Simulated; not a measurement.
What HF and r²SCAN cost for AlSnH3SO

AlSnH3SO has 7 atoms, and is taken here as neutral and with spin multiplicity 1. A run at the r²SCAN-D4/def2-SVP level (91 basis functions) took 1.6 s, on 1 thread of an Intel Xeon 6975P-C (Granite Rapids). Every run below took under ten seconds.

Neighbour distances include: Al–Sn 2.65 Å, Sn–O 2.01 Å, Al–S 2.16 Å, Al–O 1.73 Å. Single points, computed with an electronic-structure code. Hardware for each run: 1 thread of an Intel Xeon 6975P-C (Granite Rapids).

Method     Basis                    Energy (hartree)  Wall time  Notes
r²SCAN-D4  def2-SVP (91 functions)  −931.74478        1.6 s      no search from other starts; core potential
HF         STO-3G (53 functions)    −6671.03712       0.56 s

No ratio is drawn from the two times, since the runs differ in settings.

The r²SCAN-D4/def2-SVP run was launched with:
    dft run input.yaml --threads 1 --pin off --max-ram 2610MiB --events-out events.jsonl --progress --plain --runs-dir runs

Times are wall-clock times, each measured once on a host shared with other jobs, which makes it rough. The program was a development build of December 2026, and later builds may differ in speed. Unless noted, its times include a search for a lower state from other starts. Results belong to these settings; their convergence is not shown here.
